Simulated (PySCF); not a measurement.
# What BLYP and TPSSh cost for GdI2

GdI2 has 3 atoms, and is taken here with a charge of +1 and with spin multiplicity 1. A run at the TPSSh level (85 basis functions) took 5.1 s in PySCF, on 2 threads of an Arm Neoverse V1, building on an earlier run.

Neighbour distances: Gd–I 2.75 Å. Single points with forces, run with PySCF 2.14.0. Settings: Gd lcecp-1-SVP with ECP53, I def2-SVP with ECP28 (85 functions); density fitting; 7 f electrons in the core, outside the multiplicity; started from an earlier run. Hardware for each run: 2 threads of an Arm Neoverse V1.
- BLYP: 4.9 s; energy −631.04877 hartree, HOMO–LUMO gap 2.31 eV
- TPSSh: 5.1 s; energy −631.00428 hartree, HOMO–LUMO gap 3.44 eV

No cost ratio is given, because of a start from an earlier run.

The TPSSh run was launched with `OMP_NUM_THREADS=2 python run.py`.

Each time is the wall time of a single run on a host shared with other jobs, which makes it rough. The results hold for the settings shown, and need not be converged.
